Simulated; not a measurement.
# Si2H2OCl: results and run times by method

Si2H2OCl (SMILES [O][SiH2][Si]Cl) has 6 atoms, and is taken here as neutral and with spin multiplicity 2. A run at the r²SCAN-D4/def2-SVP level (78 basis functions) needed 7.5 s, on 1 thread of an Intel Xeon at 2.5 GHz (Skylake/Cascade Lake).

Neighbour distances: Si–Cl 2.02 Å, Si–Si 2.49 Å, Si–O 1.52 Å, Si–H 1.47 Å. Single points, run with an electronic-structure code. Settings: unrestricted. Each one ran with 1 thread of an Intel Xeon at 2.5 GHz (Skylake/Cascade Lake).

| Method | Basis | Energy (hartree) | Wall time | Notes |
| --- | --- | --- | --- | --- |
| r²SCAN-D4 | def2-SVP (78 functions) | −1115.07363 | 7.5 s | no search from other starts |
| HF | STO-3G (34 functions) | −1100.73912 | 5.7 s |  |

No ratio is drawn from the two times, since the runs differ in settings. ⟨S²⟩ of the unrestricted determinant reaches 1.01, against 0.75 for a pure spin state.

The r²SCAN-D4/def2-SVP run was launched with `dft run input.yaml --threads 1 --pin off --max-ram 2610MiB --events-out events.jsonl --progress --plain --runs-dir runs`.

Each time is the wall time of a single run on a host shared with other jobs, which makes it rough. The program was a development build of December 2026, and later builds may differ in speed. Unless noted, its times include a search for a lower state from other starts. The results hold for the settings shown, and need not be converged.
